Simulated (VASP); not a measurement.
# What PBE and HSE06 cost for LaPt2Ge2

The system is a crystal of composition LaPt2Ge2. A run at the HSE06 level (5 atoms, 3×3×3 k mesh) needed 29 min in VASP, with 1 MPI rank on an Intel Xeon Platinum 8375C (Ice Lake).

Starting cell: 5 atoms, space group I4/mmm, edges of 4.330, 4.330 and 5.933 Å, angles of 68.6°, 68.6° and 90°, 19.06 Å³ per atom. Relaxation of cell and atoms, run with VASP 6.6.1. Further output: populations. Settings: plane waves to 500 eV with PAW (Ge_d, La, Pt); a 5×5×5 k mesh; noncollinear spin. PBE+SOC took 40 min with 1 MPI rank on an Intel Xeon Platinum 8259CL (Cascade Lake). Result: relaxed volume 20.01 Å³/atom.

Another cell: 5 atoms, space group I4/mmm, edges of 4.279, 4.279 and 5.947 Å, angles of 68.9°, 68.9° and 90°, 18.75 Å³ per atom. Single point with forces and stress, computed with VASP 6.6.1. Settings: plane waves to 410 eV with PAW (Ge_d, La, Pt); a 3×3×3 k mesh; no spin polarisation. HSE06 took 29 min with 1 MPI rank on an Intel Xeon Platinum 8375C (Ice Lake). Result: no gap, pressure 7.3 GPa, largest force 1.129 eV/Å.

The forces show that the atoms are well away from equilibrium. The time of HSE06 includes a first step with PBE, which took 17 s.

Each step of the HSE06 run was launched with `mpirun -np 1 vasp_std > vasp.out`.

Times are wall-clock times, each measured once on a host shared with other jobs, which makes it rough. The 3×3×3 mesh is coarse, and a denser one would cost more. Results belong to these settings; their convergence is not shown here.
